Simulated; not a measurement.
# CH6AlN: results and run times by method

CH6AlN has 9 atoms, and is taken here as neutral and with spin multiplicity 1. A run at the CCSD(T)/def2-TZVPP level (188 basis functions) finished in 14 s, on 2 threads of an Intel Xeon 6975P-C (Granite Rapids).

Neighbour distances include: Al–N 2.02 Å, C–N 1.26 Å, Al–H 1.60 to 1.61 Å, N–H 1.02 Å. Single points, computed with an electronic-structure code. Each one ran with 2 threads of an Intel Xeon 6975P-C (Granite Rapids).

| Method | Basis | Energy (hartree) | Correlation energy (hartree) | HOMO–LUMO gap (eV) | Wall time | Notes |
| --- | --- | --- | --- | --- | --- | --- |
| LDA | def2-TZVPP (188 functions) | −336.99471 | – | – | 0.60 s |  |
| PBE-D4 | def2-TZVPP (188 functions) | −338.64986 | – | – | 0.95 s |  |
| B97M-V | def2-TZVPP (188 functions) | −338.85922 | – | – | 3.6 s |  |
| r²SCAN-D4 | def2-TZVPP (188 functions) | −338.82870 | – | – | 1.6 s |  |
| HF | STO-3G (25 functions) | −333.58667 | – | – | 0.10 s |  |
| B3LYP-D4 | def2-TZVPP (188 functions) | −338.95816 | – | – | 1.2 s |  |
| PBE0-D4 | def2-TZVPP (188 functions) | −338.68334 | – | 5.04 | 1.2 s |  |
| ωB97M-V | def2-TZVPP (188 functions) | −338.84316 | – | – | 3.5 s |  |
| PBE-QIDH | def2-TZVPP (188 functions) | −338.57804 | – | – | 2.3 s | 7 frozen orbitals |
| MP2 | def2-QZVPP (364 functions) | −338.26904 | −0.50057 | – | 9.0 s | 7 frozen orbitals |
| RPA@PBE | def2-TZVPP (188 functions) | −338.54951 | −0.83358 | – | 2.4 s | 7 frozen orbitals |
| CCSD(T) | def2-TZVPP (188 functions) | −338.28408 | −0.52770 | – | 14 s | 7 frozen orbitals |

At the same numerical settings on the same kind of machine, PBE-QIDH/def2-TZVPP took about 0.63 times as long as B97M-V/def2-TZVPP, RPA@PBE/def2-TZVPP about 0.65 times and CCSD(T)/def2-TZVPP about 3.9 times. A ratio under one can come from fewer iterations or a quieter host. No ratio to B97M-V/def2-TZVPP is drawn for MP2/def2-QZVPP, since the runs differ in settings.

The CCSD(T)/def2-TZVPP run was launched with `dft run in.yaml --threads 2 --pin off --events-out ev --progress --plain --max-ram 4352MiB`.

Each time is the wall time of a single run on a shared host, where other jobs can slow it. The program was a development build of December 2026, and later builds may differ in speed. Unless noted, its times include a search for a lower state from other starts. The results hold for the settings shown, and need not be converged.
